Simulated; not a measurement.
# The cost of calculations on Ba4Hf3O10

The system is a slab of composition Ba4Hf3O10. A run at the HSE06 level (17 atoms, 6×6×1 k mesh) finished in 2.4 min, on 4 threads of an AMD EPYC 9R45 (Zen 5). Every run below took under five minutes.

Cell: 17 atoms, edges of 4.207, 4.207 and 26.620 Å, angles of 90°. Single points, computed with an electronic-structure code. Settings: plane waves to 420 eV with PAW (an earlier set); no spin polarisation. Each run used 4 threads of an AMD EPYC 9R45 (Zen 5).

| Method | k mesh | Gap (eV) | Wall time | Notes |
| --- | --- | --- | --- | --- |
| PBE | 10×10×1 | 2.95 | 22 s | also forces and fields on a grid |
| HSE06 | 6×6×1 | 3.99 | 2.4 min |  |

No cost ratio is given, since the runs differ in settings.

Another structure of this composition, at the start: 17 atoms, edges of 4.165, 4.165 and 26.495 Å, angles of 90°. Relaxation of the atoms, run with an electronic-structure code. Settings: plane waves to 500 eV with PAW (an earlier set); a 5×5×1 k mesh; no spin polarisation. r²SCAN+rVV10 took 55 s on 4 threads of an AMD EPYC 9R45 (Zen 5). Result: gap 3.47 eV.

The HSE06 run was launched with `dft run input.yaml --threads 4 --pin off --max-ram 10240MiB --backend cpu --events-out ev --progress --plain --runs-dir out`.

Times are wall-clock times, each measured once on a host shared with other jobs, which makes it rough. The program was a development build of December 2026, and later builds may differ in speed. Gaps lie between the cell's highest filled and lowest empty level on the k mesh. The results hold for the settings shown, and need not be converged.
